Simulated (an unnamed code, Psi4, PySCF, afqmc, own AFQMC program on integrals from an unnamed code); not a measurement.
# The cost of calculations on GeH2

GeH2 has 3 atoms, and is taken here with a charge of +1 and with spin multiplicity 2. A run at the CCSD(T)/def2-QZVPPD level (161 basis functions) needed 6.0 s in the unnamed code, on one NVIDIA H100 GPU and 1 thread of an AMD EPYC 7R13 (Zen 3).

Neighbour distances: Ge–H 1.54 Å. Single points, run with the unnamed code.

| Method | Basis | Energy (hartree) | Correlation energy (hartree) | Wall time | Hardware | Notes |
| --- | --- | --- | --- | --- | --- | --- |
| PBE | cc-pVDZ (37 functions) | −2077.45935 | – | 0.63 s | 1 thread, Intel Xeon Platinum 8375C (Ice Lake) | unrestricted |
| r²SCAN | cc-pVDZ (37 functions) | −2077.76395 | – | 1.2 s | 1 thread, Intel Xeon Platinum 8375C (Ice Lake) | unrestricted |
| HF | cc-pVDZ (37 functions) | −2076.15256 | – | 0.33 s | 1 thread, Intel Xeon Platinum 8375C (Ice Lake) | unrestricted |
| B3LYP | cc-pVDZ (37 functions) | −2077.82987 | – | 0.81 s | 1 thread, Intel Xeon Platinum 8375C (Ice Lake) | unrestricted |
| PBE0 | cc-pVDZ (37 functions) | −2077.51620 | – | 0.81 s | 1 thread, Intel Xeon Platinum 8375C (Ice Lake) | unrestricted |
| ωB97M-V | cc-pVDZ (37 functions) | −2077.65941 | – | 2.6 s | 1 thread, Intel Xeon Platinum 8375C (Ice Lake) | unrestricted |
| B2PLYP | cc-pVDZ (37 functions) | −2077.36317 | – | 0.78 s | 1 thread, Intel Xeon Platinum 8375C (Ice Lake) | 14 frozen orbitals; unrestricted |
| MP2 | cc-pVDZ (37 functions) | −2076.21169 | −0.05913 | 0.33 s | 1 thread, Intel Xeon Platinum 8375C (Ice Lake) | 14 frozen orbitals; unrestricted |
| RPA@PBE | cc-pVDZ (37 functions) | −2076.28281 | −0.15006 | 0.72 s | 1 thread, Intel Xeon Platinum 8375C (Ice Lake) | 14 frozen orbitals; unrestricted |
| SC-NEVPT2(3,7) | 6-31G* (39 functions) | −2075.94759 | – | 2.3 s | 1 thread, Intel Xeon Platinum 8375C (Ice Lake) | frozen core; restricted open-shell |
| CCSD(T) | cc-pVDZ (37 functions) | −2076.23309 | −0.08053 | 0.75 s | 1 thread, Intel Xeon Platinum 8375C (Ice Lake) | 14 frozen orbitals; unrestricted |
| CCSD(T) | def2-QZVPPD (161 functions) | −2076.32636 | −0.09784 | 6.0 s | 1 × NVIDIA H100 + 1 thread, AMD EPYC 7R13 (Zen 3) | 14 frozen orbitals; unrestricted |
| CCSDT(Q) | cc-pVDZ (37 functions) | −2076.23361 | −0.08105 | 2.5 s | 1 thread, Intel Xeon Platinum 8375C (Ice Lake) | 14 frozen orbitals; unrestricted |
| CCSDTQ | cc-pVDZ (37 functions) | −2076.23361 | −0.08105 | 9.0 s | 1 thread, Intel Xeon Platinum 8375C (Ice Lake) | 14 frozen orbitals; unrestricted |
| full CI | cc-pVDZ (37 functions) | −2076.23341 | – | 1.4 s | 1 thread, Intel Xeon Platinum 8375C (Ice Lake) | 14 frozen orbitals; restricted open-shell |

No ratio to PBE/cc-pVDZ is drawn for the higher levels, because of different hardware or settings or searches for a lower state. CCSDTQ/cc-pVDZ lies 0.52 millihartree below CCSD(T)/cc-pVDZ.

The geometry is the same as above. Single point, computed with afqmc (an in-house AFQMC program). Settings: aug-cc-pVDZ (54 functions); unrestricted; 5 correlated electrons; integrals made beforehand. AFQMC/HF (phaseless, with the HF trial state; statistical error 0.35 millihartree) result: energy −2076.23646 hartree.

Another geometry was used too. Neighbour distances: Ge–H 1.59 Å. Single points, run with Psi4 1.11. Settings: def2-TZVPPD (88 functions); unrestricted.

| Method | Energy (hartree) | Correlation energy (hartree) | Notes |
| --- | --- | --- | --- |
| PBE | −2077.47733 | – |  |
| r²SCAN | −2077.78103 | – | also forces |
| HF | −2076.16632 | – |  |
| HSE06 | −2077.52480 | – | also forces |
| B2PLYP | −2077.42585 | – | 9 frozen orbitals; density fitting for correlation |
| MP2 | −2076.37378 | −0.20746 | 9 frozen orbitals |
| MP3 | −2076.37695 | −0.21063 | 9 frozen orbitals |
| CCSD(T) | −2076.39402 | −0.22770 | 9 frozen orbitals |

MP2 gives 91 % of the correlation energy of CCSD(T).

The geometry is the same as just above. Single points, run with PySCF 2.14.0. Settings: ccECP-cc-pVDZ (23 functions); unrestricted; core potential. Hardware for each run: 1 thread of an Arm Neoverse V1.

| Method | Energy (hartree) | Correlation energy (hartree) |
| --- | --- | --- |
| PBE | −4.62559 | – |
| r²SCAN | −4.62370 | – |
| PBE0 | −4.62360 | – |
| B2PLYP | −4.59614 | – |
| MP2 | −4.56299 | −0.06174 |
| CISD | −4.58267 | −0.08142 |
| CCSD(T) | −4.58619 | −0.08493 |
| CCSDT | −4.58680 | −0.08554 |

No ratio to PBE is drawn for the higher levels, because of a very short run.

The CCSD(T)/def2-QZVPPD run was launched with `dft run in.yaml --threads 1 --pin off --events-out ev --progress --plain --max-ram 16896MiB --backend cuda --devices 0, --max-vram 18GiB`.

Each time is the wall time of a single run on a host shared with other jobs, which makes it rough. Other jobs may have used the GPU too. The unnamed code was a development build of December 2026, and later builds may differ in speed. Unless noted, its times include a search for a lower state from other starts. The results hold for the settings shown, and need not be converged.
